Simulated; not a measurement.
# How long does HSE06 take for Al2Pb30Te32?

The system is a supercell of composition Al2Pb30Te32. A run at the HSE06 level (64 atoms, 1×1×1 shifted k mesh) finished in 1.9 min, on one NVIDIA H100 GPU and 4 threads of an AMD EPYC 7R13 (Zen 3). Every run below took under five minutes.

Cell: 64 atoms, edges of 12.880 Å, angles of 90°, 33.39 Å³ per atom. Single point with forces, populations and analysis of states, computed with an electronic-structure code. Settings: plane waves to 420 eV with PAW; a 1×1×1 shifted k mesh; no spin polarisation; symmetry off. HSE06 took 1.9 min on one NVIDIA H100 GPU and 4 threads of an AMD EPYC 7R13 (Zen 3). Result: largest force 0.038 eV/Å.

At one k point in this cell, the results of HSE06 may be off.

Starting cell: 64 atoms, edges of 12.880 Å, angles of 90°, 33.39 Å³ per atom. Its atoms' positions may differ from those above. Relaxation of the atoms, computed with an electronic-structure code. Further output: populations. Settings: plane waves to 420 eV with PAW; a 1×1×1 shifted k mesh; no spin polarisation; symmetry off. PBEsol took 23 s on one NVIDIA H100 GPU and 4 threads of an AMD EPYC 7R13 (Zen 3). Result: gap 0.56 eV.

The HSE06 run was launched with `dft run in.yaml --threads 4 --pin off --max-ram 42750MiB --runs-dir r --events-out ev --progress --plain --backend cuda --devices 0, --max-vram 37GiB`.

Times are wall-clock times, each measured once on a host shared with other jobs, which makes it rough. Other jobs may have used the GPU too. The program was a development build of December 2026, and later builds may differ in speed. Gaps lie between the cell's highest filled and lowest empty level on the k mesh. Results belong to these settings; their convergence is not shown here.
